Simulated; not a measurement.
# C2H5BF2Si: results and run times by method

C2H5BF2Si (SMILES B[SiH]1C(F)C1F) has 11 atoms, and is taken here as neutral and with spin multiplicity 1. A run at the CCSD(T)/def2-TZVPP level (267 basis functions) took 3.7 min, on 4 threads of an Arm Neoverse V2. Every run below took under five minutes.

Neighbour distances include: Si–C 1.91 to 1.92 Å, B–Si 1.96 Å, C–F 1.36 Å, C–C 1.47 Å. Single points, run with an electronic-structure code. Each run used 4 threads of an Arm Neoverse V2.

| Method | Basis | Energy (hartree) | Correlation energy (hartree) | HOMO–LUMO gap (eV) | Dipole (D) | Wall time | Notes |
| --- | --- | --- | --- | --- | --- | --- | --- |
| PBE-D4 | def2-TZVPP (267 functions) | −592.81060 | – | 2.60 | 0.89 | 2.5 s | also forces |
| r²SCAN-D4 | def2-TZVPP (267 functions) | −593.11339 | – | 2.99 | 1.09 | 4.7 s | also forces |
| PBE0-D4 | def2-TZVPP (267 functions) | −592.84740 | – | 4.45 | – | 2.8 s |  |
| ωB97M-V | def2-TZVPP (267 functions) | −593.16051 | – | 8.38 | 1.70 | 11 s | also forces |
| ωB97X-V | def2-TZVPP (267 functions) | −593.14179 | – | 8.69 | – | 7.5 s |  |
| B2PLYP | def2-TZVPP (267 functions) | −592.95445 | – | – | – | 6.5 s | 10 frozen orbitals |
| MP2 | def2-QZVPP (505 functions) | −592.31226 | −1.12490 | – | – | 25 s | 10 frozen orbitals |
| CCSD(T) | def2-TZVPP (267 functions) | −592.28928 | −1.12395 | – | – | 3.7 min | 10 frozen orbitals |

With matching settings and hardware, r²SCAN-D4/def2-TZVPP took about 1.9 times as long as PBE-D4/def2-TZVPP, and ωB97M-V/def2-TZVPP about 4.4 times. No ratio to PBE-D4/def2-TZVPP is drawn for the other higher levels, since the runs differ in settings.

The CCSD(T)/def2-TZVPP run was launched with `dft run in.yaml --threads 4 --pin off --events-out ev --progress --plain --max-ram 10444MiB`.

Times are wall-clock times, each measured once on a host shared with other jobs, which makes it rough. The program was a development build of December 2026, and later builds may differ in speed. Unless noted, its times include a search for a lower state from other starts. Results belong to these settings; their convergence is not shown here.
